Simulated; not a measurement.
# What PBE and CCSD(T) cost for CH7FGe2

CH7FGe2 (SMILES F[CH2][GeH2][GeH3]) has 11 atoms, and is taken here as neutral and with spin multiplicity 1. A run at the CCSD(T)/def2-TZVPP level (256 basis functions) finished in 4.0 s, on one NVIDIA H100 GPU and 2 threads of an AMD EPYC 7R13 (Zen 3). Every run below took under a minute.

Neighbour distances include: Ge–Ge 2.42 Å, Ge–C 1.98 Å, C–F 1.39 Å, Ge–H 1.54 Å. Single points, computed with an electronic-structure code.

| Method | Basis | Energy (hartree) | Correlation energy (hartree) | HOMO–LUMO gap (eV) | Dipole (D) | Wall time | Hardware | Notes |
| --- | --- | --- | --- | --- | --- | --- | --- | --- |
| PBE-D4 | def2-TZVPP (256 functions) | −4295.42604 | – | 6.36 | 1.31 | 3.7 s | 2 threads, AMD EPYC 7R13 (Zen 3) | also forces |
| r²SCAN-D4 | def2-TZVPP (256 functions) | −4296.12669 | – | 6.97 | 1.38 | 7.5 s | 2 threads, AMD EPYC 7R13 (Zen 3) | also forces |
| B3LYP-D4 | def2-TZVPP (256 functions) | −4296.32522 | – | 7.88 | 1.44 | 10 s | 2 threads, AMD EPYC 7R13 (Zen 3) | also forces |
| PBE0-D4 | def2-TZVPP (256 functions) | −4295.54543 | – | 8.36 | – | 6.0 s | 2 threads, AMD EPYC 7R13 (Zen 3) |  |
| ωB97M-V | def2-TZVPP (256 functions) | −4295.91226 | – | 12.07 | 1.44 | 21 s | 2 threads, AMD EPYC 7R13 (Zen 3) | also forces |
| B2PLYP | def2-TZVPP (256 functions) | −4295.37532 | – | – | – | 10 s | 2 threads, AMD EPYC 7R13 (Zen 3) | 20 frozen orbitals |
| MP2 | def2-QZVPP (502 functions) | −4293.76270 | −1.51328 | – | – | 4.5 s | 1 × NVIDIA H100 + 2 threads, AMD EPYC 7R13 (Zen 3) | 20 frozen orbitals |
| CCSD(T) | def2-TZVPP (256 functions) | −4293.17682 | −1.01784 | – | – | 4.0 s | 1 × NVIDIA H100 + 2 threads, AMD EPYC 7R13 (Zen 3) | 20 frozen orbitals |

At the same numerical settings on the same kind of machine, r²SCAN-D4/def2-TZVPP took about 2.0 times as long as PBE-D4/def2-TZVPP, and ωB97M-V/def2-TZVPP about 5.5 times. No ratio to PBE-D4/def2-TZVPP is drawn for some of the others, since the runs differ in hardware or settings.

Neighbour distances at the start include: Ge–Ge 2.43 Å, Ge–C 2.00 Å, C–F 1.39 Å, Ge–H 1.55 to 1.56 Å. Geometry optimisation, computed with an electronic-structure code. Settings: def2-TZVP (200 functions). PBE0-D4 took 24 s on one NVIDIA H100 GPU and 2 threads of an AMD EPYC 7R13 (Zen 3). Result: energy −4295.54356 hartree, dipole 1.43 D.

The CCSD(T)/def2-TZVPP run was launched with `dft run in.yaml --threads 2 --pin off --events-out ev --progress --plain --max-ram 31744MiB --backend cuda --devices 0, --max-vram 18GiB`.

Times are wall-clock times, each measured once on a host shared with other jobs, which makes it rough. Other jobs may have used the GPU too. The times of the program are those of a development build of December 2026. Unless noted, its times include a search for a lower state from other starts. Results belong to these settings; their convergence is not shown here.
